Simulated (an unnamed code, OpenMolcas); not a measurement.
# The cost of calculations on C2H2S

C2H2S (SMILES C#CS) has 5 atoms, and is taken here as neutral and with spin multiplicity 3, which need not be its ground state. A run at the r²SCAN-D4/def2-SVP level (56 basis functions) took 5.4 s in the unnamed code, on 1 thread of an AMD EPYC (Zen 3).

Neighbour distances: C–S 1.69 Å, C–C 1.20 Å, S–H 1.34 Å, C–H 1.05 Å. Single point, run with the unnamed code. Settings: def2-SVP (56 functions); unrestricted; no search from other starts. r²SCAN-D4 took 5.4 s on 1 thread of an AMD EPYC (Zen 3). Result: energy −475.08771 hartree.

Another geometry was used too. Neighbour distances: C–S 1.68 Å, C–C 1.20 Å, S–H 1.35 Å, C–H 1.06 Å. Single point, run with OpenMolcas 26.06. Settings: ANO-R2 (133 functions); unrestricted; sfX2C. HF result: energy −475.34740 hartree, dipole 1.61 D.

⟨S²⟩ of the unrestricted determinant reaches 2.21, against 2.00 for a pure spin state.

The r²SCAN-D4/def2-SVP run was launched with `dft run input.yaml --threads 1 --pin off --max-ram 2610MiB --events-out events.jsonl --progress --plain --runs-dir runs`.

Each time is the wall time of a single run on a host shared with other jobs, which makes it rough. The times of the unnamed code are those of a development build of December 2026. Results belong to these settings; their convergence is not shown here.
